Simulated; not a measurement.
# C4H7NOSi: results and run times by method

C4H7NOSi (SMILES Cc1cnc([SiH3])o1) has 14 atoms, and is taken here as neutral and with spin multiplicity 1. A run at the CCSD(T)/def2-SVP level (137 basis functions) took 27 s, on 2 threads of an Intel Xeon Platinum 8488C (Sapphire Rapids). Every run below took under a minute.

Neighbour distances include: Si–C 1.88 Å, C–O 1.36 to 1.37 Å, C–N 1.30 to 1.38 Å, C–C 1.37 to 1.48 Å. Single points, run with an electronic-structure code. Each one ran with 2 threads of an Intel Xeon Platinum 8488C (Sapphire Rapids).
- MP2 (def2-TZVPP, 326 functions; 11 frozen orbitals): 14 s; energy −575.09013 hartree, correlation energy −1.19873 hartree
- CCSD(T) (def2-SVP, 137 functions; 11 frozen orbitals): 27 s; energy −574.52833 hartree, correlation energy −1.06417 hartree

No ratio is drawn from the two times, since the runs differ in settings.

Another geometry was used too. Neighbour distances include: Si–C 1.87 Å, C–O 1.35 Å, C–N 1.30 to 1.36 Å, C–C 1.36 to 1.48 Å. Single point, run with an electronic-structure code. Settings: def2-SVP (137 functions); no search from other starts. r²SCAN-D4 took 2.0 s on 2 threads of an Intel Xeon Platinum 8488C (Sapphire Rapids). Result: energy −575.59972 hartree, HOMO–LUMO gap 4.86 eV.

The CCSD(T)/def2-SVP run was launched with `dft run input.yaml --threads 2 --pin off --max-ram 5220MiB --events-out events.jsonl --progress --plain --runs-dir runs`.

Each time is the wall time of a single run on a shared host, where other jobs can slow it. The times of the program are those of a development build of December 2026. Unless noted, its times include a search for a lower state from other starts. Results belong to these settings; their convergence is not shown here.
